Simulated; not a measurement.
# Ga4As5 at 5 levels of theory: results, times and hardware

Ga4As5 has 9 atoms, and is taken here with a charge of −1 and with spin multiplicity 1. A run at the PBE0-D4/def2-SVPD level (342 basis functions) finished in 86 s, on 4 threads of an Intel Xeon at 2.5 GHz, building on an earlier run.

Neighbour distances: As–As 2.42 Å, Ga–As 2.29 to 2.95 Å, Ga–Ga 2.83 to 2.90 Å. Single points, run with an electronic-structure code. Settings: no search from other starts. Each one ran with 4 threads of an Intel Xeon at 2.5 GHz.

| Method | Basis | Energy (hartree) | HOMO–LUMO gap (eV) | Wall time | Notes |
| --- | --- | --- | --- | --- | --- |
| PBE-D4 | def2-SVPD (342 functions) | −18874.00414 | 1.02 | 23 s | started from an earlier run |
| r²SCAN-D4 | def2-SVP (288 functions) | −18876.75165 | 1.16 | 35 s | started from an earlier run |
| HF | 6-31G (243 functions) | −18861.16074 | 6.05 | 36 s |  |
| B3LYP-D4 | 6-31G (243 functions) | −18876.37106 | 1.95 | 40 s |  |
| PBE0-D4 | def2-SVPD (342 functions) | −18874.45370 | 2.23 | 86 s | started from an earlier run |

With matching settings and hardware, B3LYP-D4/6-31G took about 1.1 times as long as HF/6-31G. No ratio to HF/6-31G is drawn for PBE0-D4/def2-SVPD, since the runs differ in settings.

The PBE0-D4/def2-SVPD run was launched with `dft run in.yaml --threads 4 --pin off --events-out ev --progress --plain --max-ram 6963MiB`.

Each time is the wall time of a single run on a shared host, where other jobs can slow it. The program was a development build of December 2026, and later builds may differ in speed. The results hold for the settings shown, and need not be converged.
